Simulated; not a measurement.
# MgNO at 2 levels of theory: results, times and hardware

MgNO (SMILES [N]1[O][Mg]1) has 3 atoms, and is taken here as neutral and with spin multiplicity 2. A run at the CCSD(T)/def2-TZVPP level (94 basis functions) took 8.4 s, on 2 threads of an Arm Neoverse V2. Every run below took under ten seconds.

Neighbour distances: Mg–O 2.06 Å, Mg–N 2.07 Å, N–O 1.27 Å. Single points, computed with an electronic-structure code. Settings: unrestricted. Each one ran with 2 threads of an Arm Neoverse V2.
- PBE0 (def2-TZVPD, 112 functions; also forces): 8.7 s; energy −329.76749 hartree, dipole 3.13 D
- CCSD(T) (def2-TZVPP, 94 functions; 3 frozen orbitals): 8.4 s; energy −329.51677 hartree, correlation energy −0.59873 hartree

No ratio is drawn from the two times, since the runs differ in settings. ⟨S²⟩ of the unrestricted determinant reaches 1.78, against 0.75 for a pure spin state.

The CCSD(T)/def2-TZVPP run was launched with `dft run input.yaml --threads 2 --pin off --max-ram 4350MiB --events-out events.jsonl --progress --plain --runs-dir runs`.

Times are wall-clock times, each measured once on a shared host, where other jobs can slow it. The program was a development build of December 2026, and later builds may differ in speed. Unless noted, its times include a search for a lower state from other starts. The results hold for the settings shown, and need not be converged.
